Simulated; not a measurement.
Timings for C8H5NO2Os: PBE, RPA@PBE and more

C8H5NO2Os has 17 atoms, and is taken here as neutral and with spin multiplicity 3, which need not be its ground state. A run at the RPA@PBE/def2-TZVP level (411 basis functions) finished in 8.0 s, on one NVIDIA H100 GPU and 2 threads of an AMD EPYC 7R13 (Zen 3), building on an earlier run. Every run below took under ten seconds.

Neighbour distances include: Os–C 1.87 to 2.48 Å, C–O 1.16 to 1.17 Å, C–N 1.19 Å, C–C 1.43 to 1.44 Å. Single points, run with an electronic-structure code. Settings: def2-TZVP (411 functions); unrestricted; no search from other starts; core potential; started from an earlier run. Hardware for each run: one NVIDIA H100 GPU and 2 threads of an AMD EPYC 7R13 (Zen 3).

Method     Energy (hartree)  Correlation energy (hartree)  Wall time  Notes
PBE-D4     −603.44833        –                             2.9 s      density fitting
revPBE-D4  −603.98323        –                             3.4 s      density fitting
r²SCAN-D4  −603.75125        –                             3.8 s      density fitting
B3LYP-D4   −604.01421        –                             2.8 s      density fitting
HSE06-D4   −603.34974        –                             3.6 s      density fitting
PBE0-D4    −603.37609        –                             3.5 s      density fitting
RPA@PBE    −603.41460        −3.51753                      8.0 s      11 frozen orbitals

No ratio to PBE-D4 is drawn for the higher levels, because of different settings or a start from an earlier run.

The RPA@PBE run was launched with:
    dft run in.yaml --threads 2 --pin off --events-out ev --progress --plain --max-ram 22528MiB --backend cuda --devices 0, --max-vram 18GiB

Each time is the wall time of a single run on a shared host, where other jobs can slow it. Other jobs may have used the GPU too. The times of the program are those of a development build of December 2026. The results hold for the settings shown, and need not be converged.
